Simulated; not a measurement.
# MgSnH3: results and run times by method

MgSnH3 has 5 atoms, and is taken here as neutral and with spin multiplicity 2. A run at the CCSD(T)/def2-TZVPP level (124 basis functions) finished in 30 s, on 2 threads of an Arm Neoverse V1.

Neighbour distances: Mg–Sn 2.78 Å, Sn–H 1.86 Å, Mg–H 2.06 Å. Single points, run with an electronic-structure code. Settings: def2-TZVPP (124 functions); unrestricted; core potential. Each run used 2 threads of an Arm Neoverse V1.
- PBE-D4: 2.4 s; energy −416.02491 hartree
- r²SCAN-D4: 6.0 s; energy −416.20899 hartree
- B3LYP-D4: 3.1 s; energy −416.25969 hartree
- PBE0-D4: 3.0 s; energy −416.05388 hartree
- ωB97M-V: 14 s; energy −416.07361 hartree
- CCSD(T) (5 frozen orbitals): 30 s; energy −415.24422 hartree, correlation energy −0.56236 hartree

No ratio to PBE-D4 is drawn for the higher levels, because of different settings or searches for a lower state.

The CCSD(T) run was launched with `dft run in.yaml --threads 2 --pin off --events-out ev --progress --plain --max-ram 4352MiB`.

Each time is the wall time of a single run on a shared host, where other jobs can slow it. The program was a development build of December 2026, and later builds may differ in speed. Unless noted, its times include a search for a lower state from other starts. Results belong to these settings; their convergence is not shown here.
